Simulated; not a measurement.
# What PBE and full CI cost for BeAs

BeAs has 2 atoms, and is taken here as neutral and with spin multiplicity 2. A run at the full CI/cc-pVDZ level (41 basis functions) needed 3.4 min, on 1 thread of an Arm Neoverse V1. Every run below took under five minutes.

Neighbour distances: Be–As 2.17 Å. The geometry need not be a minimum. Single points, computed with an electronic-structure code. Settings: cc-pVDZ (41 functions). Each run used 1 thread of an Arm Neoverse V1.

| Method | Energy (hartree) | Correlation energy (hartree) | Dipole (D) | Wall time | Notes |
| --- | --- | --- | --- | --- | --- |
| BLYP | −2250.53565 | – | – | 8.5 s | unrestricted |
| PBE | −2250.12166 | – | – | 8.0 s | unrestricted |
| B97M-V | −2250.08857 | – | – | 46 s | unrestricted |
| r²SCAN | −2250.47259 | – | 0.18 | 16 s | unrestricted; also forces |
| HF | −2248.76387 | – | – | 2.1 s | unrestricted |
| B3LYP | −2250.53791 | – | – | 11 s | unrestricted |
| PBE0 | −2250.19493 | – | 0.18 | 8.5 s | unrestricted; also forces |
| r²SCANh | −2250.46904 | – | – | 17 s | unrestricted |
| B2PLYP | −2250.05264 | – | – | 7.0 s | 15 frozen orbitals; unrestricted |
| RPA@PBE | −2248.93216 | −0.20863 | – | 11 s | 15 frozen orbitals; unrestricted |
| MRCISD+Q(3,3) | −2248.86515 | – | – | 2.5 s | frozen core; restricted open-shell |
| CCSD(T) | −2248.86910 | −0.10522 | – | 0.69 s | 15 frozen orbitals; unrestricted; no search from other starts |
| CCSDT(Q) | −2248.86295 | −0.15758 | – | 12 s | 15 frozen orbitals; restricted open-shell |
| full CI | −2248.86510 | – | – | 3.4 min | 15 frozen orbitals; restricted open-shell |

No ratio to PBE is drawn for the higher levels, because of different settings or searches for a lower state. ⟨S²⟩ of the unrestricted determinant reaches 1.77, against 0.75 for a pure spin state. The T1 diagnostic reaches 0.048, so coupled cluster is less dependable here than usual.

Another geometry was used too. Neighbour distances: Be–As 2.61 Å. The geometry need not be a minimum. Single points, run with an electronic-structure code. Settings: cc-pVDZ (41 functions). Hardware for each run: 1 thread of an Arm Neoverse V1.

| Method | Energy (hartree) | Correlation energy (hartree) | Wall time | Notes |
| --- | --- | --- | --- | --- |
| PBE | −2250.10364 | – | 5.5 s | unrestricted |
| MP2 | −2248.80010 | −0.12105 | 2.6 s | no frozen orbitals; restricted open-shell; also forces |

No ratio is drawn from the two times, since the runs differ in settings. ⟨S²⟩ of the unrestricted determinant reaches 1.75, against 0.75 for a pure spin state.

The full CI run was launched with `dft run in.yaml --threads 1 --pin off --events-out ev --progress --plain --max-ram 2393MiB`.

Each time is the wall time of a single run on a host shared with other jobs, which makes it rough. The program was a development build of December 2026, and later builds may differ in speed. Unless noted, its times include a search for a lower state from other starts. Results belong to these settings; their convergence is not shown here.
